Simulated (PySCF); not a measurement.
# What CAM-B3LYP and PBE0 cost for C5H11P

C5H11P (SMILES C=P1(CC)CC1) has 17 atoms, and is taken here as neutral and with spin multiplicity 1. An NMR calculation at the PBE0/pcSseg-1 level (164 basis functions) needed 33 s in PySCF, on 1 thread of an Arm Neoverse N1.

Neighbour distances: C–P 1.70 to 1.94 Å, C–C 1.48 to 1.57 Å, C–H 1.07 to 1.14 Å. TDDFT calculation with polarisability, run with PySCF 2.14.0 (with in-house routines). Settings: def2-SVPD (212 functions); density fitting. CAM-B3LYP (5 singlets and 2 triplets) took 55 s on 1 thread of an Arm Neoverse N1. Result: lowest singlet excitation 4.75 eV, HOMO–LUMO gap 7.60 eV.

The geometry is the same as above. NMR calculation with field gradients, run with PySCF 2.14.0 (with in-house routines). Settings: pcSseg-1 (164 functions); density fitting. PBE0 took 33 s on 1 thread of an Arm Neoverse N1. Result: mean C shielding 169.1 ppm, mean H shielding 30.13 ppm, HOMO–LUMO gap 5.89 eV.

Times are wall-clock times, each measured once on a shared host, where other jobs can slow it. Results belong to these settings; their convergence is not shown here.
